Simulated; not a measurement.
# AlBSiH5Cl at 2 levels of theory: results, times and hardware

AlBSiH5Cl has 9 atoms, and is taken here as neutral and with spin multiplicity 1. A run at the r²SCAN-D4/def2-SVP level (93 basis functions) took 1.6 s, on 2 threads of an Intel Xeon Platinum 8259CL (Cascade Lake).

Neighbour distances include: Al–Cl 2.06 Å, Al–Si 2.56 Å, B–Si 1.93 Å, Al–H 1.57 Å. Single points, run with an electronic-structure code. Hardware for each run: 2 threads of an Intel Xeon Platinum 8259CL (Cascade Lake).
- r²SCAN-D4 (def2-SVP, 93 functions; no search from other starts): 1.6 s; energy −1019.48528 hartree, HOMO–LUMO gap 2.14 eV
- HF (STO-3G, 37 functions): 0.22 s; energy −1006.44912 hartree

No ratio is drawn from the two times, since the runs differ in settings.

The r²SCAN-D4/def2-SVP run was launched with `dft run input.yaml --threads 2 --pin off --max-ram 4350MiB --events-out events.jsonl --progress --plain --runs-dir runs`.

Each time is the wall time of a single run on a host shared with other jobs, which makes it rough. The times of the program are those of a development build of December 2026. Unless noted, its times include a search for a lower state from other starts. The results hold for the settings shown, and need not be converged.
